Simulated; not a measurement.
# The cost of calculations on SrY3

The system is a crystal of composition SrY3. A run at the r²SCAN level (4 atoms, 12×12×4 k mesh) took 35 s, on 1 thread of an Arm Neoverse V1. Every run below took under five minutes.

Cell: 4 atoms, space group P-6m2, edges of 3.743, 3.743 and 12.034 Å, angles of 90°, 90° and 120°, 36.50 Å³ per atom. Single points with forces and stress, computed with an electronic-structure code. Settings: a 12×12×4 k mesh; no spin polarisation. Each one ran with 1 thread of an Arm Neoverse V1.

| Method | Basis | Gap (eV) | Pressure (GPa) | Largest force (eV/Å) | Wall time | Notes |
| --- | --- | --- | --- | --- | --- | --- |
| PBE | PAW, 420 eV | none | 0.0 | 0.000 | 1.8 min | also bands on a path, DOS, Bader charges, populations and fields on a grid |
| r²SCAN | PAW, 500 eV | none | 0.6 | 0.019 | 35 s |  |

No ratio is drawn from the two times, since the runs differ in settings.

The r²SCAN run was launched with `dft run input.yaml --threads 1 --pin off --max-ram 2560MiB --backend cpu --events-out ev --progress --plain --runs-dir out`.

Each time is the wall time of a single run on a shared host, where other jobs can slow it. The program was a development build of December 2026, and later builds may differ in speed. Results belong to these settings; their convergence is not shown here.
